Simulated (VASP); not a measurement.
# What PBE and r²SCAN cost for Sn12PO23

The system is a supercell of composition Sn12PO23 with a charge of −1 per cell. A run at the r²SCAN level (36 atoms, 3×3×2 k mesh) finished in 10 min in VASP, on one NVIDIA H100 GPU and 1 MPI rank on an AMD EPYC 7R13 (Zen 3).

Cell: 36 atoms, edges of 6.701, 6.701 and 9.559 Å, angles of 90°, 11.92 Å³ per atom. Single points with forces and stress, computed with VASP 6.6.1. Settings: plane waves to 520 eV with PAW (O, P, Sn_d); a 3×3×2 k mesh; no spin polarisation.

| Method | Gap (eV) | Largest force (eV/Å) | Wall time | Hardware | Notes |
| --- | --- | --- | --- | --- | --- |
| PBE | none | 0.119 | 35 min | 1 MPI rank, Intel Xeon Platinum 8375C (Ice Lake) | also fields on a grid |
| r²SCAN | none | 0.167 | 10 min | 1 × NVIDIA H100 + 1 MPI rank, AMD EPYC 7R13 (Zen 3) | also field gradients |

No cost ratio is given, since the runs differ in hardware and settings. The time of r²SCAN includes a first step with PBE, which took 3.5 min.

Each step of the r²SCAN run was launched with `mpirun -np 1 vasp_std > vasp.out`.

Each time is the wall time of a single run on a host shared with other jobs, which makes it rough. Other jobs may have used the GPU too. The results hold for the settings shown, and need not be converged.
